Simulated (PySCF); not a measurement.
C3H7FSi2: results and run times by method

C3H7FSi2 (SMILES C#C[SiH2]C[SiH2]F) has 13 atoms, and is taken here as neutral and with spin multiplicity 1. An NMR calculation at the B3LYP/pcSseg-1 level (151 basis functions) took 10 s in PySCF, on 1 thread of an Arm Neoverse V2. Every run below took under a minute.

Neighbour distances include: Si–F 1.63 Å, Si–C 1.84 to 1.88 Å, C–C 1.22 Å, Si–H 1.49 Å. NMR calculations, computed with PySCF 2.14.0 (with in-house routines). Settings: pcSseg-1 (151 functions); density fitting. Each one ran with 1 thread of an Arm Neoverse V2.

Method  Mean C shielding (ppm)  Mean H shielding (ppm)  HOMO–LUMO gap (eV)  Wall time
B97-D   121.7                   28.29                   5.99                15 s
PBE     119.0                   27.93                   5.91                15 s
B3LYP   117.8                   28.30                   7.62                10 s

At the same numerical settings on the same kind of machine, B3LYP took about 0.67 times as long as PBE. A ratio under one can come from fewer iterations or a quieter host.

Each time is the wall time of a single run on a host shared with other jobs, which makes it rough. Results belong to these settings; their convergence is not shown here.
